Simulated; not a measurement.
# How long does r²SCAN take for GaSi2H3Cl?

GaSi2H3Cl (SMILES [SiH2]=[SiH][Ga][Cl]) has 7 atoms, and is taken here as neutral and with spin multiplicity 2. A run at the r²SCAN-D4/def2-SVP level (101 basis functions) needed 4.8 s, on 2 threads of an Intel Xeon Platinum 8259CL (Cascade Lake).

Neighbour distances: Ga–Cl 2.22 Å, Ga–Si 2.79 Å, Si–Si 2.25 Å, Si–H 1.48 to 1.55 Å. Single points, run with an electronic-structure code. Settings: unrestricted. Each run used 2 threads of an Intel Xeon Platinum 8259CL (Cascade Lake).

| Method | Basis | Energy (hartree) | Wall time | Notes |
| --- | --- | --- | --- | --- |
| r²SCAN-D4 | def2-SVP (101 functions) | −2965.14212 | 4.8 s | no search from other starts |
| HF | STO-3G (48 functions) | −2928.44424 | 19 s |  |

No ratio is drawn from the two times, since the runs differ in settings. ⟨S²⟩ of the unrestricted determinant reaches 2.01, against 0.75 for a pure spin state.

The r²SCAN-D4/def2-SVP run was launched with `dft run input.yaml --threads 2 --pin off --max-ram 4350MiB --events-out events.jsonl --progress --plain --runs-dir runs`.

Times are wall-clock times, each measured once on a shared host, where other jobs can slow it. The program was a development build of December 2026, and later builds may differ in speed. Unless noted, its times include a search for a lower state from other starts. Results belong to these settings; their convergence is not shown here.
